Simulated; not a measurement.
# Timings for C22H12: PBE, B3LYP and more

C22H12 has 34 atoms, and is taken here with a charge of +2 and with spin multiplicity 3, which need not be its ground state. A run at the B3LYP/def2-TZVP level (754 basis functions) needed 20 min, on 8 threads of an Intel Xeon at 2.5 GHz (Skylake/Cascade Lake).

Neighbour distances: C–C 1.39 to 1.45 Å, C–H 1.09 Å. Single points, computed with an electronic-structure code. Settings: def2-TZVP (754 functions); unrestricted. Hardware for each run: 8 threads of an Intel Xeon at 2.5 GHz (Skylake/Cascade Lake).

| Method | Energy (hartree) | Wall time |
| --- | --- | --- |
| PBE | −844.20888 | 13 min |
| B3LYP | −845.27773 | 20 min |
| PBE0 | −844.27079 | 13 min |

No ratio to PBE is drawn for B3LYP or PBE0, because of searches for a lower state.

The B3LYP run was launched with `dft run input.yaml --threads 8 --pin off --max-ram 20480MiB --backend cpu --events-out ev --progress --plain --runs-dir out`.

Times are wall-clock times, each measured once on a host shared with other jobs, which makes it rough. The times of the program are those of a development build of December 2026. Unless noted, its times include a search for a lower state from other starts. The results hold for the settings shown, and need not be converged.
